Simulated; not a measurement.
Timings for CH5CuOS: BLYP, CCSD(T) and more

CH5CuOS (SMILES C[S][Cu-][OH2+]) has 9 atoms, and is taken here as neutral and with spin multiplicity 1. A run at the CCSD(T)/def2-TZVPP level (238 basis functions) finished in 2.2 min, on 4 threads of an Arm Neoverse V2.

Neighbour distances include: Cu–S 2.11 Å, Cu–O 1.98 Å, C–S 1.82 Å, O–H 0.96 Å. Single points, run with an electronic-structure code. Each run used 4 threads of an Arm Neoverse V2.

Method      Basis                       Energy (hartree)  Correlation energy (hartree)  HOMO–LUMO gap (eV)  Dipole (D)  Wall time  Notes
BLYP-D4     def2-TZVPP (238 functions)  −2155.23822       –                             1.93                –           2.3 s
revPBE-D4   def2-TZVPP (238 functions)  −2154.97648       –                             2.07                –           1.9 s
B97M-V      def2-TZVPP (238 functions)  −2154.70136       –                             2.48                –           9.0 s
r²SCAN-D4   def2-TZVPP (238 functions)  −2155.06609       –                             2.76                6.79        4.9 s      also forces
HSE06-D4    def2-TZVPP (238 functions)  −2154.63785       –                             3.25                –           3.4 s
PBE0-D4     def2-TZVPP (238 functions)  −2154.65454       –                             4.01                –           3.1 s
r²SCAN0-D4  def2-TZVPP (238 functions)  −2154.99065       –                             4.50                –           4.8 s
B2PLYP      def2-TZVPP (238 functions)  −2154.67263       –                             –                   –           5.5 s      16 frozen orbitals
MP2         def2-QZVPP (434 functions)  −2153.48179       −1.22372                      –                   –           17 s       16 frozen orbitals
RPA@PBE     def2-TZVPP (238 functions)  −2153.76153       −1.64176                      –                   –           7.5 s      16 frozen orbitals
CCSD(T)     def2-TZVPP (238 functions)  −2153.34788       −1.14768                      –                   –           2.2 min    16 frozen orbitals

On like hardware and at like settings, B2PLYP/def2-TZVPP took about 2.4 times as long as BLYP-D4/def2-TZVPP, RPA@PBE/def2-TZVPP about 3.3 times and CCSD(T)/def2-TZVPP about 59 times. No ratio to BLYP-D4/def2-TZVPP is drawn for r²SCAN-D4/def2-TZVPP or MP2/def2-QZVPP, since the runs differ in settings.

The CCSD(T)/def2-TZVPP run was launched with:
    dft run in.yaml --threads 4 --pin off --events-out ev --progress --plain --max-ram 10444MiB

Each time is the wall time of a single run on a shared host, where other jobs can slow it. The times of the program are those of a development build of December 2026. Unless noted, its times include a search for a lower state from other starts. Results belong to these settings; their convergence is not shown here.
